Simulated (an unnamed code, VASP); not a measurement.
# SrNi2: results and run times by method

The system is a crystal of composition SrNi2. A run at the r²SCAN level (6 atoms, 4×4×4 k mesh) needed 2.2 min in VASP, with 1 MPI rank on an Intel Xeon Platinum 8488C (Sapphire Rapids).

Starting cell: 6 atoms, space group Fd-3m, edges of 5.295 Å, angles of 60°, 17.50 Å³ per atom. Relaxation of cell and atoms, computed with the unnamed code. Settings: plane waves to 420 eV with PAW; a 10×10×10 k mesh; no spin polarisation; PBE. Result: relaxed volume 17.16 Å³/atom, no gap.

Another cell: 6 atoms, space group Fd-3m, edges of 5.256 Å, angles of 60°, 17.11 Å³ per atom. Single point, computed with VASP 6.6.1. Settings: plane waves to 520 eV with PAW (Ni, Sr_sv); a 4×4×4 k mesh; no spin polarisation. r²SCAN took 2.2 min with 1 MPI rank on an Intel Xeon Platinum 8488C (Sapphire Rapids). Result: no gap, pressure −2.1 GPa.

The time of r²SCAN includes a first step with PBE, which took 38 s.

Each step of the r²SCAN run was launched with `mpirun -np 1 vasp_std > vasp.out`.

Each time is the wall time of a single run on a host shared with other jobs, which makes it rough. The unnamed code was a development build of December 2026. Results belong to these settings; their convergence is not shown here.
